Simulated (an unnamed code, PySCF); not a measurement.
# How long does CCSD(T) take for TiSiH3OF3?

TiSiH3OF3 (SMILES [F][Ti]([F])([F])[O][SiH3]) has 9 atoms, and is taken here as neutral and with spin multiplicity 1. A run at the CCSD(T)/def2-TZVPP level (272 basis functions) took 10 min in the unnamed code, on 4 threads of an Arm Neoverse V2.

Neighbour distances: Ti–F 1.75 Å, Ti–O 1.76 Å, Si–O 1.65 Å, Si–H 1.48 Å. Single points, run with the unnamed code. Hardware for each run: 4 threads of an Arm Neoverse V2.

| Method | Basis | Energy (hartree) | Correlation energy (hartree) | HOMO–LUMO gap (eV) | Dipole (D) | Wall time | Notes |
| --- | --- | --- | --- | --- | --- | --- | --- |
| LDA | def2-TZVPP (272 functions) | −1510.40287 | – | 4.61 | – | 2.1 s |  |
| revPBE-D4 | def2-TZVPP (272 functions) | −1515.76770 | – | 4.84 | – | 3.2 s |  |
| B97M-V | def2-TZVPP (272 functions) | −1515.61388 | – | 5.22 | – | 13 s |  |
| r²SCAN-D4 | def2-TZVPP (272 functions) | −1515.83150 | – | 5.18 | 2.16 | 7.5 s | also forces |
| BHLYP-D4 | def2-TZVPP (272 functions) | −1515.84484 | – | 9.66 | – | 6.0 s |  |
| HSE06-D4 | def2-TZVPP (272 functions) | −1515.30471 | – | 6.38 | – | 6.0 s |  |
| PBE0-D4 | def2-TZVPP (272 functions) | −1515.33522 | – | 7.17 | – | 5.5 s |  |
| B2PLYP | def2-TZVPP (272 functions) | −1515.54602 | – | – | – | 10 s | 14 frozen orbitals |
| MP2 | def2-QZVPP (481 functions) | −1514.48215 | −1.67356 | – | – | 30 s | 14 frozen orbitals |
| RPA@PBE | def2-TZVPP (272 functions) | −1514.99892 | −2.38501 | – | – | 14 s | 14 frozen orbitals |
| CCSD(T) | def2-TZVPP (272 functions) | −1514.38072 | −1.61443 | – | – | 10 min | 14 frozen orbitals |
| CCSDT | STO-3G (50 functions) | −1495.89598 | −0.33013 | – | – | 8.0 s | 14 frozen orbitals |

On like hardware and at like settings, B2PLYP/def2-TZVPP took about 4.9 times as long as LDA/def2-TZVPP, RPA@PBE/def2-TZVPP about 6.6 times and CCSD(T)/def2-TZVPP about 300 times. No ratio to LDA/def2-TZVPP is drawn for r²SCAN-D4/def2-TZVPP, MP2/def2-QZVPP or CCSDT/STO-3G, since the runs differ in settings.

Neighbour distances: Ti–F 1.75 Å, Ti–O 1.76 Å, Si–O 1.65 Å, Si–H 1.48 Å. Single points, run with PySCF 2.14.0. Settings: density fitting. Each one ran with 2 threads of an AMD EPYC 9R45 (Zen 5).

| Method | Basis | Energy (hartree) | Correlation energy (hartree) | HOMO–LUMO gap (eV) | Dipole (D) | Notes |
| --- | --- | --- | --- | --- | --- | --- |
| PBE-D4 | def2-TZVPP (272 functions) | −1515.31497 | – | 4.79 | 2.16 |  |
| r²SCAN-D4 | def2-TZVPP (272 functions) | −1515.83162 | – | 5.18 | 2.16 |  |
| B3LYP-D4 | def2-TZVPP (272 functions) | −1516.08302 | – | 6.65 | 2.27 |  |
| PBE-QIDH | def2-TZVPP (272 functions) | −1515.08579 | – | – | – | 14 frozen orbitals |
| MP2 | def2-TZVPP (272 functions) | −1514.30505 | −1.53887 | – | – | 14 frozen orbitals |
| CCSD(T) | def2-SVP (120 functions) | −1513.26568 | −1.21425 | – | – | 14 frozen orbitals |

The CCSD(T)/def2-TZVPP run was launched with `dft run in.yaml --threads 4 --pin off --events-out ev --progress --plain --max-ram 11315MiB`.

Times are wall-clock times, each measured once on a shared host, where other jobs can slow it. The times of the unnamed code are those of a development build of December 2026. Unless noted, its times include a search for a lower state from other starts. The results hold for the settings shown, and need not be converged.
